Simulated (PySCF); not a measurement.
Timings for C5H8O2: BP86, PBE0 and more

C5H8O2 (SMILES C=CCC(=O)OC) has 15 atoms, and is taken here as neutral and with spin multiplicity 1. An NMR calculation at the PBE0/pcSseg-1 level (159 basis functions) finished in 23 s in PySCF, on 1 thread of an Arm Neoverse V1.

Neighbour distances: C–O 1.20 to 1.42 Å, C–C 1.32 to 1.52 Å, C–H 1.08 to 1.09 Å. NMR calculations, run with PySCF 2.14.0 (with in-house routines). Settings: density fitting. Each one ran with 1 thread of an Arm Neoverse V1.

Method   Basis                     Mean C shielding (ppm)  Mean H shielding (ppm)  HOMO–LUMO gap (eV)  Wall time  Notes
BP86     6-311G** (174 functions)  80.3                    27.66                   5.15                32 s       also field gradients
LC-ωPBE  MINI (43 functions)       139.2                   26.02                   12.57               7.4 s
PBE0     pcSseg-1 (159 functions)  78.4                    27.32                   7.58                23 s       also field gradients and fields on a grid

No ratio to BP86/6-311G** is drawn for LC-ωPBE/MINI or PBE0/pcSseg-1, since the runs differ in settings.

Each time is the wall time of a single run on a shared host, where other jobs can slow it. Results belong to these settings; their convergence is not shown here.
